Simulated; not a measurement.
# CH7AlBNO at 8 levels of theory: results, times and hardware

CH7AlBNO has 12 atoms, and is taken here as neutral and with spin multiplicity 1. A run at the CCSD(T)/def2-TZVPP level (264 basis functions) finished in 2.3 min, on 4 threads of an Arm Neoverse V1. Every run below took under five minutes.

Neighbour distances include: Al–O 1.69 Å, Al–N 1.82 Å, Al–B 2.35 Å, C–O 1.39 Å. Single points, computed with an electronic-structure code. Each run used 4 threads of an Arm Neoverse V1.

| Method | Basis | Energy (hartree) | Correlation energy (hartree) | HOMO–LUMO gap (eV) | Dipole (D) | Wall time | Notes |
| --- | --- | --- | --- | --- | --- | --- | --- |
| PBE-D4 | def2-TZVPP (264 functions) | −439.37204 | – | 5.05 | 2.00 | 2.5 s | also forces |
| r²SCAN-D4 | def2-TZVPP (264 functions) | −439.62126 | – | 5.68 | 2.07 | 5.0 s | also forces |
| PBE0-D4 | def2-TZVPP (264 functions) | −439.41383 | – | 7.51 | – | 2.9 s |  |
| ωB97M-V | def2-TZVPP (264 functions) | −439.65700 | – | 11.75 | 2.08 | 11 s | also forces |
| ωB97X-V | def2-TZVPP (264 functions) | −439.65774 | – | 12.10 | – | 8.0 s |  |
| B2PLYP | def2-TZVPP (264 functions) | −439.48579 | – | – | – | 5.5 s | 9 frozen orbitals |
| MP2 | def2-QZVPP (508 functions) | −438.93184 | −0.86542 | – | – | 22 s | 9 frozen orbitals |
| CCSD(T) | def2-TZVPP (264 functions) | −438.92950 | −0.88051 | – | – | 2.3 min | 9 frozen orbitals |

On like hardware and at like settings, r²SCAN-D4/def2-TZVPP took about 2.0 times as long as PBE-D4/def2-TZVPP, and ωB97M-V/def2-TZVPP about 4.4 times. No ratio to PBE-D4/def2-TZVPP is drawn for the other higher levels, since the runs differ in settings.

The CCSD(T)/def2-TZVPP run was launched with `dft run in.yaml --threads 4 --pin off --events-out ev --progress --plain --max-ram 10444MiB`.

Times are wall-clock times, each measured once on a host shared with other jobs, which makes it rough. The program was a development build of December 2026, and later builds may differ in speed. Unless noted, its times include a search for a lower state from other starts. Results belong to these settings; their convergence is not shown here.
